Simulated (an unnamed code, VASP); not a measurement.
What r²SCAN cost for CeCo3B2

The system is a crystal of composition CeCo3B2. A run at the r²SCAN level (6 atoms, 4×4×6 k mesh) took 20 s in the unnamed code, on 1 thread of an Arm Neoverse V2.

Starting cell: 6 atoms, space group P6/mmm, edges of 5.092, 5.092 and 3.057 Å, angles of 90°, 90° and 120°, 11.44 Å³ per atom. Relaxation of cell and atoms, run with VASP 6.6.1. Further output: populations. Settings: plane waves to 600 eV with PAW (B, Ce, Co); a 6×6×8 k mesh; spin-polarised; PBEsol. Result: relaxed volume 10.66 Å³/atom, no gap.

Another cell: 6 atoms, space group P6/mmm, edges of 5.061, 5.061 and 3.038 Å, angles of 90°, 90° and 120°, 11.23 Å³ per atom. Single point with forces and stress, run with the unnamed code. Settings: plane waves to 500 eV with PAW; a 4×4×6 k mesh; no spin polarisation. r²SCAN took 20 s on 1 thread of an Arm Neoverse V2. Result: no gap, pressure −7.3 GPa.

The r²SCAN run was launched with:
    dft run input.yaml --threads 1 --pin off --max-ram 2560MiB --backend cpu --events-out ev --progress --plain --runs-dir out

Each time is the wall time of a single run on a shared host, where other jobs can slow it. The unnamed code was a development build of December 2026, and later builds may differ in speed. Some runs may not have reached the lowest state. The results hold for the settings shown, and need not be converged.
